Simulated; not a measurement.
# The cost of calculations on Mg2LaSi2

The system is a crystal of composition Mg2LaSi2. A relaxation of cell and atoms at the r²SCAN level (5 atoms, 8×8×6 k mesh) took 10 s, on 8 threads of an Intel Xeon Platinum 8488C (Sapphire Rapids). Every run below took under a minute.

Starting cell: 5 atoms, space group P4/mmm, edges of 4.331, 4.331 and 5.834 Å, angles of 90°, 21.88 Å³ per atom. Relaxations of cell and atoms, computed with an electronic-structure code. Settings: an 8×8×6 k mesh; no spin polarisation.
- PBE (plane waves to 420 eV with PAW; also fields on a grid): 3.0 s on 8 threads of an AMD EPYC 9R45 (Zen 5); relaxed volume 21.72 Å³/atom, no gap
- PBEsol (plane waves to 420 eV with PAW; also fields on a grid): 5.5 s on 8 threads of an Intel Xeon 6975P-C (Granite Rapids); relaxed volume 21.12 Å³/atom, no gap
- r²SCAN (plane waves to 500 eV with PAW): 10 s on 8 threads of an Intel Xeon Platinum 8488C (Sapphire Rapids); relaxed volume 21.71 Å³/atom, no gap

No ratio to PBE is drawn for r²SCAN, since the runs differ in hardware and settings.

The r²SCAN run was launched with `dft run input.yaml --threads 8 --pin off --max-ram 14336MiB --backend cpu --events-out ev --progress --plain --runs-dir out`.

Each time is the wall time of a single run on a shared host, where other jobs can slow it. The program was a development build of December 2026, and later builds may differ in speed. Results belong to these settings; their convergence is not shown here.
